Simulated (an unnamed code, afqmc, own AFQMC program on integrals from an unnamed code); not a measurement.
# CH8ClNOSi2 at 9 levels of theory: results, times and hardware

CH8ClNOSi2 has 14 atoms, and is taken here with a charge of +1 and with spin multiplicity 2. A run at the CCSD(T)/def2-TZVPP level (331 basis functions) took 85 s in the unnamed code, on one NVIDIA H100 GPU and 1 thread of an AMD EPYC 7R13 (Zen 3).

Neighbour distances include: Si–Cl 2.10 Å, Si–O 1.65 to 1.66 Å, Si–N 1.71 Å, Si–C 1.85 Å. The geometry need not be a minimum. Single points, run with the unnamed code. Settings: unrestricted. Each one ran with one NVIDIA H100 GPU and 1 thread of an AMD EPYC 7R13 (Zen 3).

| Method | Basis | Energy (hartree) | Correlation energy (hartree) | Wall time | Notes |
| --- | --- | --- | --- | --- | --- |
| PBE | def2-TZVP (252 functions) | −1211.33605 | – | 26 s |  |
| r²SCAN | def2-TZVP (252 functions) | −1211.86022 | – | 26 s |  |
| B3LYP | def2-TZVP (252 functions) | −1212.08627 | – | 18 s |  |
| PBE0 | def2-TZVP (252 functions) | −1211.42882 | – | 18 s |  |
| ωB97M-V | def2-TZVP (252 functions) | −1211.87805 | – | 25 s |  |
| B2PLYP | def2-TZVP (252 functions) | −1211.50785 | – | 12 s | 18 frozen orbitals |
| MP2 | def2-QZVPP (621 functions) | −1210.32358 | −1.08428 | 22 s | 18 frozen orbitals |
| CCSD(T) | def2-TZVPP (331 functions) | −1210.31571 | −1.11637 | 85 s | 18 frozen orbitals |

No ratio to PBE/def2-TZVP is drawn for the higher levels, because of different settings or searches for a lower state.

The geometry is the same as above. Single point, run with afqmc (an in-house AFQMC program). Settings: def2-SVP (136 functions); unrestricted; 37 correlated electrons; integrals made beforehand. AFQMC/CISD (phaseless, with the CISD trial state; statistical error 0.74 millihartree) result: energy −1209.49546 hartree.

The CCSD(T)/def2-TZVPP run was launched with `dft run in.yaml --threads 1 --pin off --events-out ev --progress --plain --max-ram 16896MiB --backend cuda --devices 0, --max-vram 18GiB`.

Each time is the wall time of a single run on a shared host, where other jobs can slow it. Other jobs may have used the GPU too. The unnamed code was a development build of December 2026, and later builds may differ in speed. Unless noted, its times include a search for a lower state from other starts. Results belong to these settings; their convergence is not shown here.
